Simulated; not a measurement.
# How long does CCSD(T) take for C3H4BClN2?

C3H4BClN2 (SMILES Bn1cncc1Cl) has 11 atoms, and is taken here as neutral and with spin multiplicity 1. A run at the CCSD(T)/def2-SVP level (122 basis functions) needed 73 s, on 2 threads of an AMD EPYC (Zen 3). Every run below took under five minutes.

Neighbour distances include: C–Cl 1.71 Å, C–N 1.31 to 1.41 Å, C–C 1.38 Å, B–N 1.43 Å. Single points, computed with an electronic-structure code. Each one ran with 2 threads of an AMD EPYC (Zen 3).

| Method | Basis | Energy (hartree) | Correlation energy (hartree) | Wall time | Notes |
| --- | --- | --- | --- | --- | --- |
| MP2 | def2-TZVPP (284 functions) | −710.27398 | −1.15644 | 43 s | 11 frozen orbitals |
| CCSD(T) | def2-SVP (122 functions) | −709.68835 | −1.00865 | 73 s | 11 frozen orbitals |

No ratio is drawn from the two times, since the runs differ in settings.

Another geometry was used too. Neighbour distances include: C–Cl 1.70 Å, C–N 1.29 to 1.39 Å, C–C 1.36 Å, B–N 1.42 Å. Single point, run with an electronic-structure code. Settings: def2-SVP (122 functions); no search from other starts. r²SCAN-D4 took 7.5 s on 2 threads of an AMD EPYC (Zen 3). Result: energy −710.77748 hartree, HOMO–LUMO gap 3.53 eV.

The CCSD(T)/def2-SVP run was launched with `dft run input.yaml --threads 2 --pin off --max-ram 5220MiB --events-out events.jsonl --progress --plain --runs-dir runs`.

Each time is the wall time of a single run on a host shared with other jobs, which makes it rough. The program was a development build of December 2026, and later builds may differ in speed. Unless noted, its times include a search for a lower state from other starts. Results belong to these settings; their convergence is not shown here.
